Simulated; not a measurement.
# The cost of calculations on CH2GeO

CH2GeO (SMILES [O-][C]=[GeH2]) has 5 atoms, and is taken here with a charge of −1 and with spin multiplicity 2. A run at the CCSD(T)/def2-SVPD level (97 basis functions) took 47 s, on 2 threads of an Arm Neoverse N1. Every run below took under a minute.

Neighbour distances: Ge–C 2.16 Å, C–O 1.21 Å, Ge–H 1.62 to 1.63 Å. Single points, run with an electronic-structure code. Settings: unrestricted. Each run used 2 threads of an Arm Neoverse N1.
- PBE0 (def2-TZVPD, 149 functions; also forces): 9.3 s; energy −2191.16750 hartree
- MP2 (def2-TZVPPD, 165 functions; 11 frozen orbitals): 11 s; energy −2189.90140 hartree, correlation energy −0.63071 hartree
- CCSD(T) (def2-SVPD, 97 functions; 11 frozen orbitals): 47 s; energy −2189.46189 hartree, correlation energy −0.58751 hartree

No ratio to PBE0/def2-TZVPD is drawn for MP2/def2-TZVPPD or CCSD(T)/def2-SVPD, since the runs differ in settings. The highest filled level lies above zero in at least one run, where the extra charge is then held only by the finite basis.

Another geometry was used too. Neighbour distances: Ge–C 2.06 Å, C–O 1.21 Å, Ge–H 1.69 to 1.71 Å. Single point, run with an electronic-structure code. Settings: def2-SVPD (97 functions); unrestricted; no search from other starts. r²SCAN-D4 took 4.2 s on 2 threads of an Arm Neoverse N1. Result: energy −2191.10103 hartree.

The CCSD(T)/def2-SVPD run was launched with `dft run input.yaml --threads 2 --pin off --max-ram 4350MiB --events-out events.jsonl --progress --plain --runs-dir runs`.

Each time is the wall time of a single run on a shared host, where other jobs can slow it. The program was a development build of December 2026, and later builds may differ in speed. Unless noted, its times include a search for a lower state from other starts. The results hold for the settings shown, and need not be converged.
